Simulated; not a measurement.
# The cost of calculations on La2NbO5

The system is a crystal of composition La2NbO5. A run at the r²SCAN level (16 atoms, 6×6×6 k mesh) finished in 2.0 min, on 1 thread of an AMD EPYC 7R43 (Zen 3). Every run below took under five minutes.

Cell: 16 atoms, space group I4/m, edges of 7.098 Å, angles of 101°, 101° and 128.3°, 15.79 Å³ per atom. Single points, computed with an electronic-structure code. Settings: a 6×6×6 k mesh; no spin polarisation. Each run used 1 thread of an AMD EPYC 7R43 (Zen 3).

| Method | Basis | Gap (eV) | Pressure (GPa) | Largest force (eV/Å) | Wall time | Notes |
| --- | --- | --- | --- | --- | --- | --- |
| PBE | PAW, 420 eV | 1.67 | – | – | 83 s | started from an earlier run; also analysis of states |
| r²SCAN | PAW, 500 eV | 1.95 | −1.8 | 0.225 | 2.0 min | also forces and stress |

No ratio is drawn from the two times, since the runs differ in settings.

The r²SCAN run was launched with `dft run input.yaml --threads 1 --pin off --max-ram 2560MiB --backend cpu --events-out ev --progress --plain --runs-dir out`.

Each time is the wall time of a single run on a shared host, where other jobs can slow it. The times of the program are those of a development build of December 2026. Gaps are read on the k mesh, which can miss the band edges. The results hold for the settings shown, and need not be converged.
